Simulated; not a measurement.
# K8Ta7AgO24 at 2 levels of theory: results, times and hardware

The system is a supercell of composition K8Ta7AgO24. A run at the HSE06 level (40 atoms, 1×1×1 shifted k mesh) needed 25 s, on one NVIDIA H100 GPU and 2 threads of an AMD EPYC 7R13 (Zen 3). Every run below took under a minute.

Cell: 40 atoms, edges of 7.971 Å, angles of 90°, 12.66 Å³ per atom. Single point with forces, populations and analysis of states, computed with an electronic-structure code. Settings: plane waves to 420 eV with PAW; a 1×1×1 shifted k mesh; no spin polarisation; symmetry off. HSE06 took 25 s on one NVIDIA H100 GPU and 2 threads of an AMD EPYC 7R13 (Zen 3). Result: gap 1.49 eV, largest force 0.228 eV/Å.

Starting cell: 40 atoms, edges of 7.971 Å, angles of 90°, 12.66 Å³ per atom. Its atoms' positions may differ from those above. Relaxation of the atoms, run with an electronic-structure code. Further output: populations. Settings: plane waves to 420 eV with PAW; a 1×1×1 shifted k mesh; no spin polarisation; symmetry off. PBEsol took 12 s on one NVIDIA H100 GPU and 2 threads of an AMD EPYC 7R13 (Zen 3). Result: gap 0.28 eV.

The HSE06 run was launched with `dft run in.yaml --threads 2 --pin off --max-ram 30400MiB --runs-dir r --events-out ev --progress --plain --backend cuda --devices 0, --max-vram 18GiB`.

Each time is the wall time of a single run on a host shared with other jobs, which makes it rough. Other jobs may have used the GPU too. The program was a development build of December 2026, and later builds may differ in speed. Gaps lie between the cell's highest filled and lowest empty level on the k mesh. The 1×1×1 mesh is coarse, and a denser one would cost more. Results belong to these settings; their convergence is not shown here.
